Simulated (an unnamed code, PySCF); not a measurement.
GeF: results and run times by method

GeF has 2 atoms, and is taken here with a charge of +1 and with spin multiplicity 1. A run at the CCSDT(Q)/cc-pVTZ level (73 basis functions) needed 25 s in the unnamed code, on 1 thread of an Arm Neoverse V1.

Neighbour distances: Ge–F 1.68 Å. The geometry need not be a minimum. Single points, run with the unnamed code.

Method         Basis                       Energy (hartree)  Correlation energy (hartree)  HOMO–LUMO gap (eV)  Wall time  Hardware                                             Notes
PBE            cc-pVTZ (73 functions)      −2176.23626       –                             5.70                0.78 s     1 thread, Arm Neoverse V1
revPBE         cc-pVTZ (73 functions)      −2176.45197       –                             –                   0.75 s     1 thread, Arm Neoverse V1
r²SCAN         cc-pVTZ (73 functions)      −2176.58312       –                             –                   2.2 s      1 thread, Arm Neoverse V1
HF             def2-mTZVP (55 functions)   −2174.58865       –                             14.03               0.54 s     1 thread, Intel Xeon Platinum 8259CL (Cascade Lake)
B3LYP          cc-pVTZ (73 functions)      −2176.68791       –                             –                   1.1 s      1 thread, Arm Neoverse V1
PBE0           cc-pVTZ (73 functions)      −2176.27992       –                             7.91                1.0 s      1 thread, Arm Neoverse V1
ωB97M-V        cc-pVTZ (73 functions)      −2176.51008       –                             12.34               3.5 s      1 thread, Arm Neoverse V1
B2PLYP         cc-pVTZ (73 functions)      −2176.18542       –                             –                   2.0 s      1 thread, Arm Neoverse V1                            15 frozen orbitals
MP2            cc-pVTZ (73 functions)      −2175.01746       −0.38884                      –                   1.3 s      1 thread, Arm Neoverse V1                            10 frozen orbitals; also forces
RPA@PBE        cc-pVTZ (73 functions)      −2175.09542       −0.50575                      –                   1.7 s      1 thread, Arm Neoverse V1                            15 frozen orbitals
MRCISD+Q(2,2)  cc-pVDZ (41 functions)      −2174.77810       –                             –                   2.8 s      1 thread, Intel Xeon Platinum 8259CL (Cascade Lake)  frozen core
CCSD(T)        cc-pVTZ (73 functions)      −2174.96701       −0.33838                      –                   1.1 s      1 thread, Arm Neoverse V1                            15 frozen orbitals
CCSD(T)        def2-QZVPP (146 functions)  −2175.00699       −0.36329                      –                   14 s       1 thread, Arm Neoverse N1                            15 frozen orbitals
BCCD(T)        cc-pVTZ (73 functions)      −2174.96728       −0.33865                      –                   1.4 s      1 thread, Arm Neoverse V1                            15 frozen orbitals
CCSDT(Q)       cc-pVTZ (73 functions)      −2174.96783       −0.33920                      –                   25 s       1 thread, Arm Neoverse V1                            15 frozen orbitals
CCSDTQ         cc-pVDZ (41 functions)      −2174.78108       −0.26569                      –                   41 s       1 thread, Arm Neoverse V2                            15 frozen orbitals

On like hardware and at like settings, RPA@PBE/cc-pVTZ took about 0.74 times as long as r²SCAN/cc-pVTZ, CCSD(T)/cc-pVTZ about 0.50 times and CCSDT(Q)/cc-pVTZ about 11 times. A ratio under one can come from fewer iterations or a quieter host. No ratio to r²SCAN/cc-pVTZ is drawn for some of the others, since the runs differ in hardware or settings. CCSDT(Q)/cc-pVTZ lies 0.82 millihartree below CCSD(T)/cc-pVTZ.

The geometry is the same as above. Single points, run with PySCF 2.14.0. Settings: def2-TZVPP (79 functions); density fitting.

Method     Energy (hartree)  Correlation energy (hartree)  HOMO–LUMO gap (eV)  Notes
PBE-D4     −2176.20504       –                             5.71
r²SCAN-D4  −2176.55052       –                             6.19
B3LYP-D4   −2176.65613       –                             7.45
PBE-QIDH   −2175.85151       –                             –                   15 frozen orbitals
MP2        −2175.04324       −0.44678                      –                   10 frozen orbitals
CCSD(T)    −2175.05894       −0.46249                      –                   10 frozen orbitals

No ratio to PBE-D4 is drawn for the higher levels, because of different hardware or possibly different loads on the hosts. MP2 gives 97 % of the correlation energy of CCSD(T).

The CCSDT(Q)/cc-pVTZ run was launched with:
    dft run in.yaml --threads 1 --pin off --events-out ev --progress --plain --max-ram 2393MiB

Times are wall-clock times, each measured once on a shared host, where other jobs can slow it. The times of the unnamed code are those of a development build of December 2026. Unless noted, its times include a search for a lower state from other starts. Results belong to these settings; their convergence is not shown here.
